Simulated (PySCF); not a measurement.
# How long does PBE0 take for C6H6O3?

C6H6O3 (SMILES Cc1coc(O)cc1=O) has 15 atoms, and is taken here as neutral and with spin multiplicity 1. An NMR calculation at the PBE0/pcSseg-1 level (183 basis functions) finished in 22 s in PySCF, on 1 thread of an Arm Neoverse V1. Every run below took under a minute.

Neighbour distances: C–O 1.22 to 1.35 Å, C–C 1.34 to 1.49 Å, O–H 0.97 Å, C–H 1.08 to 1.09 Å. NMR calculations, run with PySCF 2.14.0 (with in-house routines). Settings: density fitting. Each one ran with 1 thread of an Arm Neoverse V1.
- BP86 (cc-pVDZ, 156 functions): 33 s; mean C shielding 77.9 ppm, mean H shielding 28.12 ppm, HOMO–LUMO gap 3.58 eV
- PBE0 (pcSseg-1, 183 functions; continuum solvent, acetone): 22 s; mean C shielding 60.9 ppm, mean H shielding 27.38 ppm, HOMO–LUMO gap 6.33 eV

No cost ratio is given, since the runs differ in settings.

Times are wall-clock times, each measured once on a host shared with other jobs, which makes it rough. The results hold for the settings shown, and need not be converged.
